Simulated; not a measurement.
# Timings for C3H6BrN: LDA, CCSD(T) and more

C3H6BrN (SMILES NC=CCBr) has 11 atoms, and is taken here as neutral and with spin multiplicity 1. A run at the CCSD(T)/def2-TZVPP level (256 basis functions) finished in 2.4 min, on 4 threads of an Intel Xeon Platinum 8488C (Sapphire Rapids). Every run below took under five minutes.

Neighbour distances include: C–Br 2.00 Å, C–N 1.37 Å, C–C 1.34 to 1.46 Å, N–H 1.00 to 1.01 Å. Single points, run with an electronic-structure code. Each one ran with 4 threads of an Intel Xeon Platinum 8488C (Sapphire Rapids).

| Method | Basis | Energy (hartree) | Correlation energy (hartree) | HOMO–LUMO gap (eV) | Dipole (D) | Wall time | Notes |
| --- | --- | --- | --- | --- | --- | --- | --- |
| LDA | def2-TZVPP (256 functions) | −2741.78512 | – | 3.85 | – | 1.1 s |  |
| BLYP-D4 | def2-TZVPP (256 functions) | −2746.85961 | – | 3.87 | – | 1.6 s |  |
| B97M-V | def2-TZVPP (256 functions) | −2746.42200 | – | 4.40 | – | 6.0 s |  |
| r²SCAN-D4 | def2-TZVPP (256 functions) | −2746.77563 | – | 4.29 | 3.90 | 3.2 s | also forces |
| HSE06-D4 | def2-TZVPP (256 functions) | −2746.38753 | – | 5.14 | – | 2.7 s |  |
| LC-ωPBE | def2-TZVPP (256 functions) | −2746.41981 | – | 10.66 | – | 2.1 s |  |
| PBE0-D4 | def2-TZVPP (256 functions) | −2746.39325 | – | 5.91 | – | 2.6 s |  |
| B2PLYP | def2-TZVPP (256 functions) | −2746.35469 | – | – | – | 4.7 s | 13 frozen orbitals |
| MP2 | def2-QZVPP (497 functions) | −2745.41804 | −1.34874 | – | – | 22 s | 13 frozen orbitals |
| RPA@PBE | def2-TZVPP (256 functions) | −2745.51479 | −1.55889 | – | – | 3.9 s | 13 frozen orbitals |
| CCSD(T) | def2-TZVPP (256 functions) | −2745.07158 | −1.05965 | – | – | 2.4 min | 13 frozen orbitals |

With matching settings and hardware, B2PLYP/def2-TZVPP took about 4.2 times as long as LDA/def2-TZVPP, RPA@PBE/def2-TZVPP about 3.6 times and CCSD(T)/def2-TZVPP about 130 times. No ratio to LDA/def2-TZVPP is drawn for r²SCAN-D4/def2-TZVPP or MP2/def2-QZVPP, since the runs differ in settings.

The CCSD(T)/def2-TZVPP run was launched with `dft run in.yaml --threads 4 --pin off --events-out ev --progress --plain --max-ram 10444MiB`.

Times are wall-clock times, each measured once on a host shared with other jobs, which makes it rough. The program was a development build of December 2026, and later builds may differ in speed. Unless noted, its times include a search for a lower state from other starts. Results belong to these settings; their convergence is not shown here.
